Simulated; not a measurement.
# How long does PBE0-DH take for C4H5BO2?

C4H5BO2 (SMILES C#CB(O)CC=O) has 12 atoms, and is taken here as neutral and with spin multiplicity 3, which need not be its ground state. A run at the PBE0-DH/cc-pVDZ level (123 basis functions) finished in 9.0 s, on 4 threads of an Intel Xeon 6975P-C (Granite Rapids). Every run below took under a minute.

Neighbour distances include: C–O 1.20 Å, B–O 1.35 Å, C–C 1.21 to 1.49 Å, B–C 1.53 to 1.58 Å. Single points, computed with an electronic-structure code. Settings: unrestricted. Hardware for each run: 4 threads of an Intel Xeon 6975P-C (Granite Rapids).
- r²SCANh-D3(BJ) (ANO-RCC-VTZP, 280 functions): 14 s; energy −330.71171 hartree
- ωB97X-V (def2-mTZVPP, 168 functions): 30 s; energy −330.59521 hartree
- PBE0-DH (cc-pVDZ, 123 functions; 7 frozen orbitals; also forces): 9.0 s; energy −330.19273 hartree

No ratio to r²SCANh-D3(BJ)/ANO-RCC-VTZP is drawn for PBE0-DH/cc-pVDZ, since the runs differ in settings.

The PBE0-DH/cc-pVDZ run was launched with `dft run in.yaml --threads 4 --pin off --events-out ev --progress --plain --max-ram 10444MiB`.

Times are wall-clock times, each measured once on a host shared with other jobs, which makes it rough. The program was a development build of December 2026, and later builds may differ in speed. Unless noted, its times include a search for a lower state from other starts. Results belong to these settings; their convergence is not shown here.
